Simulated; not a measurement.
# SiHO: results and run times by method

SiHO has 3 atoms, and is taken here with a charge of +1 and with spin multiplicity 1. A run at the CCSDTQ/cc-pVDZ level (37 basis functions) finished in 6.0 s, on one NVIDIA H100 GPU and 2 threads of an AMD EPYC 7R13 (Zen 3). Every run below took under a minute.

Neighbour distances: Si–O 1.65 Å, O–H 0.96 Å. Single points, run with an electronic-structure code.

| Method | Basis | Energy (hartree) | Correlation energy (hartree) | HOMO–LUMO gap (eV) | Wall time | Hardware | Notes |
| --- | --- | --- | --- | --- | --- | --- | --- |
| BLYP | cc-pVDZ (37 functions) | −365.02092 | – | – | 0.52 s | 1 thread, AMD EPYC 7R13 (Zen 3) |  |
| PBE | cc-pVDZ (37 functions) | −364.79419 | – | 4.71 | 0.50 s | 1 thread, AMD EPYC 7R13 (Zen 3) |  |
| r²SCAN | cc-pVDZ (37 functions) | −364.94970 | – | – | 0.74 s | 1 thread, AMD EPYC 7R13 (Zen 3) |  |
| HF | cc-pVDZ (37 functions) | −364.11122 | – | – | 0.46 s | 1 thread, AMD EPYC 7R13 (Zen 3) | unrestricted |
| B3LYP | cc-pVDZ (37 functions) | −365.04010 | – | – | 0.59 s | 1 thread, AMD EPYC 7R13 (Zen 3) |  |
| PBE0 | cc-pVDZ (37 functions) | −364.81473 | – | 6.92 | 0.38 s | 1 thread, AMD EPYC 7R13 (Zen 3) |  |
| ωB97M-V | cc-pVDZ (37 functions) | −364.99234 | – | 11.37 | 1.7 s | 1 thread, AMD EPYC 7R13 (Zen 3) |  |
| B2PLYP | cc-pVDZ (37 functions) | −364.84067 | – | – | 0.67 s | 1 thread, AMD EPYC 7R13 (Zen 3) | 6 frozen orbitals |
| RPA@PBE | cc-pVDZ (37 functions) | −364.49783 | −0.40717 | – | 0.67 s | 1 thread, AMD EPYC 7R13 (Zen 3) | 6 frozen orbitals |
| CCSD(T) | cc-pVDZ (37 functions) | −364.38837 | −0.27716 | – | 0.43 s | 1 thread, AMD EPYC 7R13 (Zen 3) | 6 frozen orbitals |
| CCSD(T) | def2-TZVPP (87 functions) | −364.49724 | −0.33964 | – | 1.4 s | 1 thread, AMD EPYC 7R13 (Zen 3) | 6 frozen orbitals |
| BCCD(T) | cc-pVDZ (37 functions) | −364.38852 | −0.27731 | – | 0.49 s | 1 thread, AMD EPYC 7R13 (Zen 3) | 6 frozen orbitals |
| CCSDT(Q) | cc-pVDZ (37 functions) | −364.38995 | −0.27873 | – | 2.2 s | 1 thread, AMD EPYC 7R13 (Zen 3) | 6 frozen orbitals |
| CCSDTQ | cc-pVDZ (37 functions) | −364.38979 | −0.27857 | – | 6.0 s | 1 × NVIDIA H100 + 2 threads, AMD EPYC 7R13 (Zen 3) | 6 frozen orbitals |
| full CI | 6-31G (24 functions) | −364.21251 | – | – | 4.4 s | 1 × NVIDIA H100 + 2 threads, AMD EPYC 7R13 (Zen 3) | 6 frozen orbitals |

No ratio to PBE/cc-pVDZ is drawn for the higher levels, because of different hardware or settings or a very short run. CCSDTQ/cc-pVDZ lies 1.42 millihartree below CCSD(T)/cc-pVDZ.

Neighbour distances at the start: Si–O 1.54 Å, O–H 0.96 Å. Geometry optimisations, run with an electronic-structure code.

| Method | Basis | Energy (hartree) | Correlation energy (hartree) | Wall time | Hardware | Notes |
| --- | --- | --- | --- | --- | --- | --- |
| PBE-D4 | def2-TZVPP (87 functions) | −364.85515 | – | 5.2 s | 2 threads, Intel Xeon at 2.5 GHz (Skylake/Cascade Lake) |  |
| r²SCAN-D4 | def2-TZVPP (87 functions) | −365.01055 | – | 6.7 s | 2 threads, Intel Xeon at 2.5 GHz (Skylake/Cascade Lake) |  |
| B3LYP-D4 | def2-TZVPP (87 functions) | −365.10462 | – | 5.1 s | 2 threads, Intel Xeon at 2.5 GHz (Skylake/Cascade Lake) |  |
| B2PLYP | def2-TZVPP (87 functions) | −364.92016 | – | 14 s | 2 threads, Intel Xeon at 2.5 GHz (Skylake/Cascade Lake) | 6 frozen orbitals |
| MP2 | def2-TZVPP (87 functions) | −364.48548 | −0.31082 | 13 s | 1 thread, Intel Xeon at 2.5 GHz (Skylake/Cascade Lake) | 6 frozen orbitals |
| CCSD(T) | cc-pV(T+d)Z | −364.51377 | −0.33700 | 9.6 s | 2 threads, Intel Xeon Platinum 8488C (Sapphire Rapids) | 6 frozen orbitals |

No ratio to PBE-D4/def2-TZVPP is drawn for the higher levels, because of different hardware or settings or possibly different numbers of steps.

The CCSDTQ/cc-pVDZ run was launched with `dft run in.yaml --threads 2 --pin off --events-out ev --progress --plain --max-ram 15360MiB --backend cuda --devices 0, --max-vram 18GiB`.

Times are wall-clock times, each measured once on a host shared with other jobs, which makes it rough. Other jobs may have used the GPU too. The program was a development build of December 2026, and later builds may differ in speed. Unless noted, its times include a search for a lower state from other starts. Results belong to these settings; their convergence is not shown here.
